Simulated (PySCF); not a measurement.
# SiN2H5Cl at 7 levels of theory: results, times and hardware

SiN2H5Cl has 9 atoms, and is taken here with a charge of +1 and with spin multiplicity 2. A run at the CCSD(T)/6-31G* level (74 basis functions) finished in 2.0 min in PySCF, on 1 thread of an Arm Neoverse V1. Every run below took under five minutes.

Neighbour distances: Si–Cl 2.07 Å, Si–N 1.70 Å, Si–H 1.48 Å, N–H 1.01 Å. Single points, run with PySCF 2.14.0. Settings: unrestricted.

| Method | Basis | Energy (hartree) | Correlation energy (hartree) | Wall time | Hardware | Notes |
| --- | --- | --- | --- | --- | --- | --- |
| SVWN5 | 6-31G* (74 functions) | −858.35541 | – | 44 s | 1 thread, Arm Neoverse V1 |  |
| HF | 3-21G (54 functions) | −855.67453 | – | 1.1 s | 1 thread, Intel Xeon Platinum 8375C (Ice Lake) |  |
| B3LYP | 6-31G* (74 functions) | −861.94733 | – | 50 s | 1 thread, Arm Neoverse V1 |  |
| CAM-B3LYP | 6-31G* (74 functions) | −861.86717 | – | 80 s | 1 thread, Arm Neoverse V1 |  |
| PBE0 | 6-31G* (74 functions) | −861.51015 | – | 48 s | 1 thread, Arm Neoverse V1 |  |
| B2PLYP | 6-31G* (74 functions) | −861.50121 | – | 36 s | 1 thread, Intel Xeon Platinum 8375C (Ice Lake) | 12 frozen orbitals |
| CCSD(T) | 6-31G* (74 functions) | −860.54139 | −0.55350 | 2.0 min | 1 thread, Arm Neoverse V1 | 12 frozen orbitals |

On like hardware and at like settings, B3LYP/6-31G* took about 1.1 times as long as SVWN5/6-31G*, and CCSD(T)/6-31G* about 2.7 times. No ratio to SVWN5/6-31G* is drawn for PBE0/6-31G* or B2PLYP/6-31G*, because of different hardware or settings or possibly different loads on the hosts.

The CCSD(T)/6-31G* run was launched with `OMP_NUM_THREADS=1 python input.py`.

Each time is the wall time of a single run on a host shared with other jobs, which makes it rough. Results belong to these settings; their convergence is not shown here.
